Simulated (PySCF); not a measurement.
# The cost of calculations on C5H13B

C5H13B (SMILES CCCB(C)C) has 19 atoms, and is taken here as neutral and with spin multiplicity 1. A TDDFT calculation at the PBE0/def2-SVPD level (224 basis functions) finished in 29 s in PySCF, on 1 thread of an Arm Neoverse V2. Every run below took under a minute.

Neighbour distances: C–C 1.52 to 1.53 Å, B–C 1.58 to 1.59 Å, C–H 1.09 to 1.10 Å. TDDFT calculations with polarisability, run with PySCF 2.14.0 (with in-house routines). Settings: density fitting. Each one ran with 1 thread of an Arm Neoverse V2.
- LDA (pcseg-1, 149 functions; 1 singlet and 2 triplets): 13 s; lowest singlet excitation 5.45 eV, HOMO–LUMO gap 5.27 eV
- PBE0 (def2-SVPD, 224 functions; 6 singlets and 2 triplets): 29 s; lowest singlet excitation 6.02 eV, HOMO–LUMO gap 7.78 eV

No ratio is drawn from the two times, since the runs differ in settings.

Each time is the wall time of a single run on a shared host, where other jobs can slow it. The results hold for the settings shown, and need not be converged.
